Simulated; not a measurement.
# The cost of calculations on NiB6

NiB6 has 7 atoms, and is taken here as neutral and with spin multiplicity 1. A run at the CCSD(T)/def2-TZVP level (231 basis functions) finished in 8.2 min, on 4 threads of an Arm Neoverse N1, building on an earlier run.

Neighbour distances: Ni–B 1.87 to 1.90 Å, B–B 1.59 to 1.74 Å. Single points, computed with an electronic-structure code. Settings: def2-TZVP (231 functions); no search from other starts; started from an earlier run. Hardware for each run: 4 threads of an Arm Neoverse N1.

| Method | Energy (hartree) | Correlation energy (hartree) | HOMO–LUMO gap (eV) | Dipole (D) | Wall time | Notes |
| --- | --- | --- | --- | --- | --- | --- |
| PBE-D4 | −1656.83009 | – | 0.75 | 1.78 | 6.0 s | also forces |
| B97M-V | −1657.02996 | – | 1.06 | – | 18 s |  |
| r²SCAN-D4 | −1657.16422 | – | 0.99 | – | 11 s |  |
| BHLYP-D4 | −1657.03958 | – | 4.51 | – | 9.0 s |  |
| PBE0-D4 | −1656.79234 | – | 2.55 | – | 8.0 s |  |
| CCSD(T) | −1655.91215 | −1.34794 | – | – | 8.2 min | 11 frozen orbitals |

No ratio to PBE-D4 is drawn for the higher levels, since the runs differ in settings. The T1 diagnostic reaches 0.097, so coupled cluster is less dependable here than usual.

The CCSD(T) run was launched with `dft run in.yaml --threads 4 --pin off --events-out ev --progress --plain --max-ram 8704MiB`.

Each time is the wall time of a single run on a shared host, where other jobs can slow it. The times of the program are those of a development build of December 2026. Results belong to these settings; their convergence is not shown here.
